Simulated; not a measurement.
# The cost of calculations on Cr3B4

The system is a crystal of composition Cr3B4. A run at the r²SCAN level (7 atoms, 18×18×18 k mesh) finished in 2.8 min, on 4 threads of an AMD EPYC 7R43 (Zen 3).

Cell: 7 atoms, space group Immm, edges of 6.830 Å, angles of 155.3°, 155.2° and 35.3°, 7.97 Å³ per atom. Single points with forces, stress, bands on a path, DOS, Bader charges and populations, computed with an electronic-structure code. Settings: an 18×18×18 k mesh; no spin polarisation. Each one ran with 4 threads of an AMD EPYC 7R43 (Zen 3).

| Method | Basis | Gap (eV) | Pressure (GPa) | Largest force (eV/Å) | Wall time | Notes |
| --- | --- | --- | --- | --- | --- | --- |
| PBE | PAW, 420 eV | none | 0.0 | 0.008 | 1.8 min |  |
| r²SCAN | PAW, 500 eV | none | −4.9 | 0.086 | 2.8 min | also fields on a grid |

No ratio is drawn from the two times, since the runs differ in settings.

The r²SCAN run was launched with `dft run input.yaml --threads 4 --pin off --max-ram 8192MiB --backend cpu --events-out ev --progress --plain --runs-dir out`.

Times are wall-clock times, each measured once on a host shared with other jobs, which makes it rough. The program was a development build of December 2026, and later builds may differ in speed. Results belong to these settings; their convergence is not shown here.
